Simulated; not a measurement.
# C4H8GeO2: results and run times by method

C4H8GeO2 (SMILES O=C(O)C1[CH2][GeH2][CH2]1) has 15 atoms, and is taken here as neutral and with spin multiplicity 1. A run at the CCSD(T)/def2-SVP level (156 basis functions) finished in 59 s, on 4 threads of an Arm Neoverse V1.

Neighbour distances include: Ge–C 1.98 Å, C–O 1.21 to 1.34 Å, C–C 1.51 to 1.56 Å, Ge–H 1.53 to 1.54 Å. Single points, computed with an electronic-structure code. Hardware for each run: 4 threads of an Arm Neoverse V1.

| Method | Basis | Energy (hartree) | Correlation energy (hartree) | Wall time | Notes |
| --- | --- | --- | --- | --- | --- |
| MP2 | def2-TZVPP (346 functions) | −2382.72348 | −1.38966 | 12 s | 15 frozen orbitals |
| CCSD(T) | def2-SVP (156 functions) | −2381.94052 | −1.22514 | 59 s | 15 frozen orbitals |

No ratio is drawn from the two times, since the runs differ in settings.

Another geometry was used too. Neighbour distances include: Ge–C 1.99 Å, C–O 1.20 to 1.35 Å, C–C 1.50 to 1.54 Å, Ge–H 1.50 to 1.52 Å. Single point, run with an electronic-structure code. Settings: def2-SVP (156 functions); no search from other starts. r²SCAN-D4 took 2.5 s on 4 threads of an Arm Neoverse V1. Result: energy −2384.01756 hartree.

The CCSD(T)/def2-SVP run was launched with `dft run input.yaml --threads 4 --pin off --max-ram 7830MiB --events-out events.jsonl --progress --plain --runs-dir runs`.

Each time is the wall time of a single run on a host shared with other jobs, which makes it rough. The times of the program are those of a development build of December 2026. Unless noted, its times include a search for a lower state from other starts. The results hold for the settings shown, and need not be converged.
